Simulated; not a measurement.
# How long does RPA@PBE take for Zn10O10?

Zn10O10 has 20 atoms, and is taken here as neutral and with spin multiplicity 1. A run at the RPA@PBE/def2-SVP level (450 basis functions) needed 11 s, on one NVIDIA H100 GPU and 2 threads of an AMD EPYC 7R13 (Zen 3), building on an earlier run. Every run below took under a minute.

Neighbour distances: Zn–Zn 2.54 to 2.90 Å, Zn–O 1.74 to 2.17 Å. Single points, run with an electronic-structure code. Settings: def2-SVP (450 functions); no search from other starts; started from an earlier run. Each run used one NVIDIA H100 GPU and 2 threads of an AMD EPYC 7R13 (Zen 3).

| Method | Energy (hartree) | Correlation energy (hartree) | HOMO–LUMO gap (eV) | Dipole (D) | Wall time | Notes |
| --- | --- | --- | --- | --- | --- | --- |
| PBE-D4 | −18540.03715 | – | 1.21 | 5.19 | 3.6 s | density fitting; also forces |
| r²SCAN-D4 | −18543.06217 | – | 1.63 | – | 4.2 s | density fitting |
| PBE0-D4 | −18540.23959 | – | 3.31 | – | 5.5 s | density fitting |
| MP2 | −18528.88282 | −4.94173 | – | – | 5.5 s | 100 frozen orbitals |
| RPA@PBE | −18530.06571 | −6.53432 | – | – | 11 s | 100 frozen orbitals |

No ratio to PBE-D4 is drawn for the higher levels, since the runs differ in settings.

The RPA@PBE run was launched with `dft run in.yaml --threads 2 --pin off --events-out ev --progress --plain --max-ram 20480MiB --backend cuda --devices 0, --max-vram 18GiB`.

Each time is the wall time of a single run on a host shared with other jobs, which makes it rough. Other jobs may have used the GPU too. The times of the program are those of a development build of December 2026. The results hold for the settings shown, and need not be converged.
